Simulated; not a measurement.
# Timings for NaHF: HF and CCSD(T)

NaHF has 3 atoms, and is taken here with a charge of −1 and with spin multiplicity 1. A run at the CCSD(T)/def2-TZVPD level (82 basis functions) finished in 15 s, on 1 thread of an Arm Neoverse V2. Every run below took under a minute.

Neighbour distances: Na–H 1.92 Å. No bond of normal length joins NaH and F, which come within 2.93 Å. Single point with forces, computed with an electronic-structure code. Settings: def2-TZVPD (82 functions). CCSD(T) took 15 s on 1 thread of an Arm Neoverse V2. Result: energy −262.39364 hartree, correlation energy −0.49395 hartree.

Another geometry was used too. Neighbour distances: Na–H 2.10 Å. No bond of normal length joins F and NaH, which come within 3.83 Å. Single point with forces, computed with an electronic-structure code. Settings: aug-cc-pVTZ (119 functions). HF took 0.74 s on 1 thread of an Arm Neoverse V2. Result: energy −261.88246 hartree.

The CCSD(T)/def2-TZVPD run was launched with `dft run input.yaml --threads 1 --pin off --max-ram 2560MiB --backend cpu --events-out ev --progress --plain --runs-dir out`.

Times are wall-clock times, each measured once on a host shared with other jobs, which makes it rough. The times of the program are those of a development build of December 2026. Unless noted, its times include a search for a lower state from other starts. The results hold for the settings shown, and need not be converged.
